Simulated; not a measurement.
# CH3NS: results and run times by method

CH3NS (SMILES [NH]C[S-]) has 6 atoms, and is taken here with a charge of −1 and with spin multiplicity 2. A run at the CCSD(T)/def2-SVPD level (91 basis functions) needed 11 s, on 2 threads of an Arm Neoverse V1. Every run below took under a minute.

Neighbour distances: C–S 1.86 Å, C–N 1.42 Å, N–H 1.03 Å, C–H 1.10 to 1.11 Å. Single points, run with an electronic-structure code. Settings: unrestricted. Hardware for each run: 2 threads of an Arm Neoverse V1.

| Method | Basis | Energy (hartree) | Correlation energy (hartree) | Wall time | Notes |
| --- | --- | --- | --- | --- | --- |
| MP2 | def2-TZVPPD (176 functions) | −492.14507 | −0.53944 | 4.5 s | 7 frozen orbitals |
| CCSD(T) | def2-SVPD (91 functions) | −491.87570 | −0.50437 | 11 s | 7 frozen orbitals |

No cost ratio is given, since the runs differ in settings.

Another geometry was used too. Neighbour distances: C–S 1.84 Å, C–N 1.38 Å, N–H 1.02 Å, C–H 1.10 to 1.11 Å. Single point, run with an electronic-structure code. Settings: def2-SVPD (91 functions); unrestricted; no search from other starts. r²SCAN-D4 took 2.1 s on 2 threads of an Arm Neoverse V1. Result: energy −492.55699 hartree.

The CCSD(T)/def2-SVPD run was launched with `dft run input.yaml --threads 2 --pin off --max-ram 4350MiB --events-out events.jsonl --progress --plain --runs-dir runs`.

Each time is the wall time of a single run on a shared host, where other jobs can slow it. The program was a development build of December 2026, and later builds may differ in speed. Unless noted, its times include a search for a lower state from other starts. Results belong to these settings; their convergence is not shown here.
